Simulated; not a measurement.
# C4H9AlO: results and run times by method

C4H9AlO has 15 atoms, and is taken here as neutral and with spin multiplicity 1. A run at the CCSD(T)/def2-SVP level (133 basis functions) needed 32 s, on 2 threads of an Arm Neoverse V2.

Neighbour distances include: Al–O 1.83 Å, Al–C 1.96 to 2.37 Å, C–O 1.31 Å, C–C 1.37 to 1.53 Å. Single points, run with an electronic-structure code. Each one ran with 2 threads of an Arm Neoverse V2.

| Method | Basis | Energy (hartree) | Correlation energy (hartree) | Wall time | Notes |
| --- | --- | --- | --- | --- | --- |
| MP2 | def2-TZVPP (323 functions) | −474.60035 | −0.99934 | 14 s | 10 frozen orbitals |
| CCSD(T) | def2-SVP (133 functions) | −474.14877 | −0.89927 | 32 s | 10 frozen orbitals |

No cost ratio is given, since the runs differ in settings.

The CCSD(T)/def2-SVP run was launched with `dft run input.yaml --threads 2 --pin off --max-ram 5220MiB --events-out events.jsonl --progress --plain --runs-dir runs`.

Times are wall-clock times, each measured once on a host shared with other jobs, which makes it rough. The program was a development build of December 2026, and later builds may differ in speed. Unless noted, its times include a search for a lower state from other starts. The results hold for the settings shown, and need not be converged.
